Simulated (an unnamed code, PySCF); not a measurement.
# C6H8F2 at 5 levels of theory: results, times and hardware

C6H8F2 (SMILES C=CC=CCC(F)F) has 16 atoms, and is taken here as neutral and with spin multiplicity 1. A run at the CCSD(T)/def2-SVP level (152 basis functions) finished in 59 s in the unnamed code, on 4 threads of an Arm Neoverse V1.

Neighbour distances: C–F 1.35 to 1.36 Å, C–C 1.33 to 1.52 Å, C–H 1.08 to 1.10 Å. NMR calculations, computed with PySCF 2.14.0 (with in-house routines). Settings: density fitting. Each one ran with 1 thread of an Arm Neoverse V1.

| Method | Basis | Mean C shielding (ppm) | Mean H shielding (ppm) | HOMO–LUMO gap (eV) | Notes |
| --- | --- | --- | --- | --- | --- |
| LDA | def2-SVP (152 functions) | 80.2 | 26.15 | 3.92 |  |
| PBE0 | pcSseg-1 (176 functions) | 70.0 | 26.46 | 5.88 | also field gradients |

Another geometry was used too. Neighbour distances: C–F 1.36 Å, C–C 1.34 to 1.52 Å, C–H 1.09 to 1.11 Å. Single points, computed with the unnamed code. Each run used 4 threads of an Arm Neoverse V1.

| Method | Basis | Energy (hartree) | Correlation energy (hartree) | Wall time | Notes |
| --- | --- | --- | --- | --- | --- |
| MP2 | def2-TZVPP (360 functions) | −432.35617 | −1.47196 | 13 s | 8 frozen orbitals |
| CCSD(T) | def2-SVP (152 functions) | −431.65150 | −1.27286 | 59 s | 8 frozen orbitals |

No ratio is drawn from the two times, since the runs differ in settings.

Neighbour distances: C–F 1.35 to 1.36 Å, C–C 1.33 to 1.52 Å, C–H 1.08 to 1.10 Å. Single point, run with the unnamed code. Settings: def2-SVP (152 functions); no search from other starts. r²SCAN-D4 took 2.1 s on 4 threads of an Arm Neoverse V1. Result: energy −432.54684 hartree.

The CCSD(T)/def2-SVP run was launched with `dft run input.yaml --threads 4 --pin off --max-ram 7830MiB --events-out events.jsonl --progress --plain --runs-dir runs`.

Times are wall-clock times, each measured once on a host shared with other jobs, which makes it rough. The times of the unnamed code are those of a development build of December 2026. Unless noted, its times include a search for a lower state from other starts. The results hold for the settings shown, and need not be converged.
